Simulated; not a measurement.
# How long does CCSD(T) take for C6H7PS?

C6H7PS (SMILES Cc1cpcc(S)c1) has 15 atoms, and is taken here as neutral and with spin multiplicity 1. A run at the CCSD(T)/def2-SVP level (155 basis functions) took 32 s, on 2 threads of an Intel Xeon Gold 6455B (Sapphire Rapids). Every run below took under a minute.

Neighbour distances include: C–S 1.79 Å, C–P 1.74 Å, C–C 1.40 to 1.51 Å, S–H 1.35 Å. Single points, computed with an electronic-structure code. Hardware for each run: 2 threads of an Intel Xeon Gold 6455B (Sapphire Rapids).

| Method | Basis | Energy (hartree) | Correlation energy (hartree) | Wall time | Notes |
| --- | --- | --- | --- | --- | --- |
| MP2 | def2-TZVPP (368 functions) | −970.92843 | −1.29009 | 16 s | 16 frozen orbitals |
| CCSD(T) | def2-SVP (155 functions) | −970.28483 | −1.15455 | 32 s | 16 frozen orbitals |

No cost ratio is given, since the runs differ in settings.

Another geometry was used too. Neighbour distances include: C–S 1.78 Å, C–P 1.73 Å, C–C 1.38 to 1.50 Å, S–H 1.33 Å. Single point, computed with an electronic-structure code. Settings: def2-SVP (155 functions); no search from other starts. r²SCAN-D4 took 2.1 s on 2 threads of an Intel Xeon Gold 6455B (Sapphire Rapids). Result: energy −971.80049 hartree, HOMO–LUMO gap 3.56 eV.

The CCSD(T)/def2-SVP run was launched with `dft run input.yaml --threads 2 --pin off --max-ram 5220MiB --events-out events.jsonl --progress --plain --runs-dir runs`.

Each time is the wall time of a single run on a host shared with other jobs, which makes it rough. The program was a development build of December 2026, and later builds may differ in speed. Unless noted, its times include a search for a lower state from other starts. Results belong to these settings; their convergence is not shown here.
